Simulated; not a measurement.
# How long does CCSD(T) take for C2H2NSi?

C2H2NSi has 6 atoms, and is taken here as neutral and with spin multiplicity 2. A run at the CCSD(T)/def2-TZVPP level (163 basis functions) took 91 s, on 2 threads of an Arm Neoverse V2. Every run below took under five minutes.

Neighbour distances: Si–C 1.72 Å, C–N 1.25 Å, C–C 1.46 Å, C–H 1.10 Å. Single points, run with an electronic-structure code. Settings: def2-TZVPP (163 functions); unrestricted. Each run used 2 threads of an Arm Neoverse V2.

| Method | Energy (hartree) | Correlation energy (hartree) | Wall time | Notes |
| --- | --- | --- | --- | --- |
| PBE-D4 | −421.25988 | – | 4.2 s |  |
| r²SCAN-D4 | −421.46071 | – | 10 s |  |
| B3LYP-D4 | −421.59631 | – | 4.5 s |  |
| PBE0-D4 | −421.28576 | – | 6.0 s |  |
| ωB97M-V | −421.50000 | – | 13 s |  |
| CCSD(T) | −420.83602 | −0.61216 | 91 s | 8 frozen orbitals |

No ratio to PBE-D4 is drawn for the higher levels, because of different settings or searches for a lower state. ⟨S²⟩ of the unrestricted determinant reaches 1.49, against 0.75 for a pure spin state. The T1 diagnostic reaches 0.065, so coupled cluster is less dependable here than usual.

The CCSD(T) run was launched with `dft run in.yaml --threads 2 --pin off --events-out ev --progress --plain --max-ram 4352MiB`.

Each time is the wall time of a single run on a shared host, where other jobs can slow it. The program was a development build of December 2026, and later builds may differ in speed. Unless noted, its times include a search for a lower state from other starts. Results belong to these settings; their convergence is not shown here.
